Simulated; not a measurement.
# CAlCl: results and run times by method

CAlCl has 3 atoms, and is taken here with a charge of +1 and with spin multiplicity 2. A run at the CCSDT(Q)/cc-pVTZ level (98 basis functions) took 77 s, on one NVIDIA H100 GPU and 2 threads of an AMD EPYC 7R13 (Zen 3).

Neighbour distances: Al–Cl 2.09 Å, Al–C 1.93 Å. Single points, computed with an electronic-structure code.

| Method | Basis | Energy (hartree) | Correlation energy (hartree) | Wall time | Hardware | Notes |
| --- | --- | --- | --- | --- | --- | --- |
| BLYP | cc-pVTZ (98 functions) | −740.31072 | – | 23 s | 1 × NVIDIA H100 + 2 threads, AMD EPYC 7R13 (Zen 3) | unrestricted |
| PBE | cc-pVTZ (98 functions) | −739.93482 | – | 16 s | 1 × NVIDIA H100 + 2 threads, AMD EPYC 7R13 (Zen 3) | unrestricted |
| r²SCAN | cc-pVTZ (98 functions) | −740.23560 | – | 22 s | 1 × NVIDIA H100 + 2 threads, AMD EPYC 7R13 (Zen 3) | unrestricted; also forces |
| HF | cc-pVTZ (98 functions) | −738.94325 | – | 9.5 s | 1 thread, AMD EPYC 7R13 (Zen 3) | unrestricted |
| B3LYP | cc-pVTZ (98 functions) | −740.34606 | – | 15 s | 1 × NVIDIA H100 + 2 threads, AMD EPYC 7R13 (Zen 3) | unrestricted |
| PBE0 | cc-pVTZ (98 functions) | −739.99702 | – | 19 s | 1 × NVIDIA H100 + 2 threads, AMD EPYC 7R13 (Zen 3) | unrestricted; also forces |
| ωB97M-V | cc-pVTZ (98 functions) | −740.26070 | – | 16 s | 1 × NVIDIA H100 + 2 threads, AMD EPYC 7R13 (Zen 3) | unrestricted; also forces |
| B2PLYP | cc-pVTZ (98 functions) | −740.03429 | – | 17 s | 1 × NVIDIA H100 + 2 threads, AMD EPYC 7R13 (Zen 3) | 11 frozen orbitals; unrestricted |
| RPA@PBE | cc-pVTZ (98 functions) | −739.48137 | −0.57395 | 31 s | 1 × NVIDIA H100 + 2 threads, AMD EPYC 7R13 (Zen 3) | 11 frozen orbitals; unrestricted |
| CCSD(T) | def2-QZVPP (197 functions) | −739.34360 | −0.38983 | 4.7 min | 4 threads, Intel Xeon Platinum 8259CL (Cascade Lake) | 11 frozen orbitals; unrestricted |
| CCSDT(Q) | cc-pVTZ (98 functions) | −739.30239 | −0.38412 | 77 s | 1 × NVIDIA H100 + 2 threads, AMD EPYC 7R13 (Zen 3) | 11 frozen orbitals; restricted open-shell |

No ratio to PBE/cc-pVTZ is drawn for the higher levels, because of different hardware or settings or searches for a lower state. ⟨S²⟩ of the unrestricted determinant reaches 1.56, against 0.75 for a pure spin state.

The CCSDT(Q)/cc-pVTZ run was launched with `dft run in.yaml --threads 2 --pin off --events-out ev --progress --plain --max-ram 24576MiB --backend cuda --devices 0, --max-vram 18GiB`.

Each time is the wall time of a single run on a host shared with other jobs, which makes it rough. Other jobs may have used the GPU too. The times of the program are those of a development build of December 2026. Unless noted, its times include a search for a lower state from other starts. Results belong to these settings; their convergence is not shown here.
